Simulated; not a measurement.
# How long does CCSD(T) take for Au3H5?

Au3H5 has 8 atoms, and is taken here as neutral and with spin multiplicity 1. A run at the CCSD(T)/def2-TZVP level (150 basis functions) took 89 s, on 4 threads of an Arm Neoverse V2, building on an earlier run.

Neighbour distances: Au–Au 2.69 to 2.70 Å, Au–H 1.55 to 1.90 Å. Single points, computed with an electronic-structure code. Settings: def2-TZVP (150 functions); no search from other starts; core potential; started from an earlier run. Each run used 4 threads of an Arm Neoverse V2.

| Method | Energy (hartree) | Correlation energy (hartree) | HOMO–LUMO gap (eV) | Dipole (D) | Wall time | Notes |
| --- | --- | --- | --- | --- | --- | --- |
| PBE-D4 | −410.32593 | – | 1.72 | 2.59 | 1.6 s | also forces |
| revPBE-D4 | −410.47713 | – | 1.71 | – | 1.4 s |  |
| r²SCAN-D4 | −410.38223 | – | 1.93 | – | 2.9 s |  |
| PBE0-D4 | −410.16939 | – | 3.10 | – | 1.8 s |  |
| ωB97X-V | −410.05778 | – | 6.72 | – | 7.0 s |  |
| CCSD(T) | −408.54328 | −1.37773 | – | – | 89 s | no frozen orbitals |

No ratio to PBE-D4 is drawn for the higher levels, since the runs differ in settings.

The CCSD(T) run was launched with `dft run in.yaml --threads 4 --pin off --events-out ev --progress --plain --max-ram 3916MiB`.

Each time is the wall time of a single run on a shared host, where other jobs can slow it. The times of the program are those of a development build of December 2026. Results belong to these settings; their convergence is not shown here.
